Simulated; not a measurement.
# The cost of calculations on NH3SO2

NH3SO2 (SMILES N.O=S=O) has 7 atoms, and is taken here as neutral and with spin multiplicity 1. A run at the CCSD(T)/def2-TZVPPD level (219 basis functions) needed 83 s, on 4 threads of an Arm Neoverse V1. Every run below took under five minutes.

Neighbour distances: S–O 1.44 Å, N–H 1.01 Å. No bond of normal length joins NH3 and SO2, which come within 2.52 Å. Single points, run with an electronic-structure code. Each one ran with 4 threads of an Arm Neoverse V1.

| Method | Basis | Energy (hartree) | Correlation energy (hartree) | Wall time | Notes |
| --- | --- | --- | --- | --- | --- |
| BLYP-D4 | def2-TZVPPD (219 functions) | −605.29085 | – | 2.0 s |  |
| PBE-D4 | def2-TZVPPD (219 functions) | −604.93281 | – | 1.8 s |  |
| B97M-V | def2-TZVPPD (219 functions) | −605.14561 | – | 6.5 s |  |
| r²SCAN-D4 | def2-TZVPPD (219 functions) | −605.18154 | – | 3.2 s |  |
| HF | STO-3G (27 functions) | −596.06560 | – | 0.10 s |  |
| B3LYP-D4 | def2-TZVPPD (219 functions) | −605.33129 | – | 2.4 s |  |
| HSE06-D4 | def2-TZVPPD (219 functions) | −604.92973 | – | 2.3 s |  |
| ωB97M-V | def2-TZVPPD (219 functions) | −605.22161 | – | 7.0 s |  |
| B2PLYP | def2-TZVPPD (219 functions) | −605.04760 | – | 4.8 s | 8 frozen orbitals |
| MP2 | def2-QZVPPD (373 functions) | −604.51820 | −0.96436 | 13 s | 8 frozen orbitals |
| CCSD(T) | def2-TZVPPD (219 functions) | −604.47763 | −0.94539 | 83 s | 8 frozen orbitals |

On like hardware and at like settings, ωB97M-V/def2-TZVPPD took about 3.9 times as long as PBE-D4/def2-TZVPPD, B2PLYP/def2-TZVPPD about 2.6 times and CCSD(T)/def2-TZVPPD about 46 times. No ratio to PBE-D4/def2-TZVPPD is drawn for MP2/def2-QZVPPD, since the runs differ in settings.

The CCSD(T)/def2-TZVPPD run was launched with `dft run in.yaml --threads 4 --pin off --events-out ev --progress --plain --max-ram 9574MiB`.

Each time is the wall time of a single run on a host shared with other jobs, which makes it rough. The times of the program are those of a development build of December 2026. Unless noted, its times include a search for a lower state from other starts. The results hold for the settings shown, and need not be converged.
